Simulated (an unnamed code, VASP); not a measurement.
# The cost of calculations on NaBr

The system is a crystal of composition NaBr. A run at the G₀W₀+BSE@PBE level (2 atoms, 4×4×4 k mesh) finished in 7.2 min in VASP, with 1 MPI rank on an Intel Xeon Platinum 8259CL (Cascade Lake).

Cell: 2 atoms, space group Fm-3m, edges of 4.224 Å, angles of 60°, 26.65 Å³ per atom. Single points, computed with VASP 6.6.1.

| Method | Basis | k mesh | Gap (eV) | Lowest direct exciton (eV) | Pressure (GPa) | Wall time | Hardware | Notes |
| --- | --- | --- | --- | --- | --- | --- | --- | --- |
| PBE | PAW (Br_GW, Na_sv_GW), 500 eV | 4×4×4 | 4.15 | – | 0.5 | 7.9 s | 1 MPI rank, Intel Xeon Platinum 8259CL (Cascade Lake) | no spin polarisation; also fields on a grid |
| r²SCAN | PAW (Br, Na_pv), 550 eV | 8×8×8 | 4.96 | – | −0.4 | 43 s | 1 MPI rank, Intel Xeon Platinum 8559C (Emerald Rapids) | no spin polarisation; also fields on a grid |
| PBE0 | PAW (Br, Na_pv), 400 eV | 5×5×5 | 6.06 | – | 0.0 | 21 min | 1 MPI rank, Intel Xeon Platinum 8375C (Ice Lake) | spin-polarised; also populations |
| evGW₀@HSE03 | PAW (Br_GW, Na_sv_GW), 450 eV | 4×4×4 | 7.50 | – | – | 8.3 min | 4 MPI ranks, Intel Xeon Platinum 8375C (Ice Lake) | 252 bands; screening to 160 eV; 4 iterations; PRECFOCK = Fast; no spin polarisation |
| evGW₀@LDA | PAW (Br_GW, Na_sv_GW), 450 eV | 4×4×4 | 6.96 | – | – | 4.7 min | 4 MPI ranks, Intel Xeon Platinum 8375C (Ice Lake) | 252 bands; screening to 160 eV; 4 iterations; PRECFOCK = Fast; no spin polarisation |
| evGW₀@PBEsol | PAW (Br_GW, Na_sv_GW), 450 eV | 4×4×4 | 7.09 | – | – | 3.4 min | 4 MPI ranks, Intel Xeon Platinum 8375C (Ice Lake) | 252 bands; screening to 160 eV; 4 iterations; PRECFOCK = Fast; no spin polarisation |
| G₀W₀+BSE@PBE | PAW (Br_GW, Na_sv_GW), 500 eV | 4×4×4 | 6.75 | 5.65 | – | 7.2 min | 1 MPI rank, Intel Xeon Platinum 8259CL (Cascade Lake) | 230 bands; screening to 150 eV; BSE over 3 filled and 4 empty bands; PRECFOCK = Fast in GW; no spin polarisation |

No ratio to PBE is drawn for the higher levels, since the runs differ in hardware or settings. The 7.50 eV of evGW₀@HSE03 is a quasiparticle gap; its starting point has 5.16 eV. The exciton of G₀W₀+BSE@PBE is to be compared with that run's direct quasiparticle gap of 6.75 eV. The times of r²SCAN and PBE0 include a first step with PBE, which took 14 s and 11 s. Of the 7.2 min for G₀W₀+BSE@PBE, the GW step itself took 6.0 min and the BSE step took 18 s.

Another cell: 2 atoms, space group Fm-3m, edges of 4.204 Å, angles of 60°, 26.26 Å³ per atom. Single points, run with the unnamed code. Settings: no spin polarisation.

| Method | Basis | k mesh | Gap (eV) | Pressure (GPa) | Hardware | Notes |
| --- | --- | --- | --- | --- | --- | --- |
| PBE | PAW, 420 eV | 8×8×8 | 4.20 | 1.0 | 4 threads, Arm Neoverse V1 | also forces, stress and bands on a path |
| r²SCAN | PAW, 500 eV | 8×8×8 | 4.99 | 0.0 | 4 threads, Arm Neoverse V1 | also forces, stress and bands on a path |
| HF | PAW, 420 eV | 6×6×6 | 12.20 | 2.3 | 4 threads, Arm Neoverse V1 | also forces, stress and bands on a path |
| PBE0 | PAW, 420 eV | 6×6×6 | 6.11 | 0.5 | 4 threads, Arm Neoverse V1 | also forces, stress and bands on a path |
| G₀W₀@HSE06 | PAW, 420 eV | 4×4×4 | 7.27 | – | 1 × NVIDIA H100 + 1 thread, AMD EPYC 7R13 (Zen 3) | 197 empty bands; screening to 140 eV; contour deformation |
| G₀W₀@PBE | PAW, 420 eV | 6×6×6 | 6.46 | – | 1 × NVIDIA H100 + 1 thread, AMD EPYC 7R13 (Zen 3) | 85 empty bands; screening to 80 eV; contour deformation |
| G₀W₀@r²SCAN | PAW, 500 eV | 4×4×4 | 7.08 | – | 1 × NVIDIA H100 + 1 thread, AMD EPYC 7R13 (Zen 3) | 197 empty bands; screening to 140 eV; contour deformation |

No ratio to PBE is drawn for the higher levels, since the runs differ in hardware or settings. The 7.27 eV of G₀W₀@HSE06 is a quasiparticle gap; its starting point has 5.42 eV. A busy host probably lengthened the run of G₀W₀@r²SCAN.

Starting cell: 2 atoms, space group Fm-3m, edges of 4.224 Å, angles of 60°, 26.65 Å³ per atom. Relaxations of cell and atoms, run with the unnamed code. Settings: an 8×8×8 k mesh; no spin polarisation. Each run used 2 threads of an Arm Neoverse V2.

| Method | Basis | Relaxed volume (Å³/atom) | Gap (eV) | Notes |
| --- | --- | --- | --- | --- |
| revPBE-D3(BJ) | PAW, 420 eV | 25.55 | 4.53 | also fields on a grid |
| r²SCAN+rVV10 | PAW, 500 eV | 25.62 | 5.00 |  |

Starting cell: 2 atoms, space group Fm-3m, edges of 4.204 Å, angles of 60°, 26.26 Å³ per atom. Relaxation of cell and atoms, run with VASP 6.6.1. Settings: plane waves to 500 eV with PAW (Br, Na_pv); a 4×4×4 k mesh; no spin polarisation. HSE06 took 7.8 min with 1 MPI rank on an Intel Xeon Platinum 8488C (Sapphire Rapids). Result: relaxed volume 26.89 Å³/atom, gap 5.33 eV.

The time of HSE06 includes a first relaxation with PBE, which took 20 s.

Each step of the G₀W₀+BSE@PBE run was launched with `mpirun -np 1 vasp_std > vasp.out`.

Each time is the wall time of a single run on a shared host, where other jobs can slow it. Gaps are read on the k mesh, which can miss the band edges. The results hold for the settings shown, and need not be converged.
